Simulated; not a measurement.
# What PBE and B2PLYP cost for CCdN

CCdN (SMILES [C-]#[N+][Cd]) has 3 atoms, and is taken here as neutral and with spin multiplicity 2. A geometry optimisation at the B2PLYP/def2-TZVPP level (118 basis functions) took 13 s, on 2 threads of an AMD EPYC 9R45 (Zen 5). Every run below took under a minute.

Neighbour distances at the start: Cd–N 2.08 Å, C–N 1.17 Å. Geometry optimisations, run with an electronic-structure code. Settings: def2-TZVPP (118 functions); unrestricted; core potential. Hardware for each run: 2 threads of an AMD EPYC 9R45 (Zen 5).

| Method | Energy (hartree) | Dipole (D) | Wall time | Notes |
| --- | --- | --- | --- | --- |
| PBE-D4 | −260.49313 | 4.77 | 5.0 s |  |
| r²SCAN-D4 | −260.60213 | 5.13 | 6.1 s |  |
| B3LYP-D4 | −260.66163 | 5.42 | 4.5 s |  |
| B2PLYP | −260.45004 | – | 13 s | 2 frozen orbitals |

No ratio to PBE-D4 is drawn for r²SCAN-D4, B3LYP-D4 or B2PLYP, because of possibly different numbers of steps.

The B2PLYP run was launched with `dft run input.yaml --threads 2 --pin off --max-ram 5120MiB --backend cpu --events-out ev --progress --plain --runs-dir out`.

Each time is the wall time of a single run on a host shared with other jobs, which makes it rough. The times of the program are those of a development build of December 2026. Unless noted, its times include a search for a lower state from other starts. The results hold for the settings shown, and need not be converged.
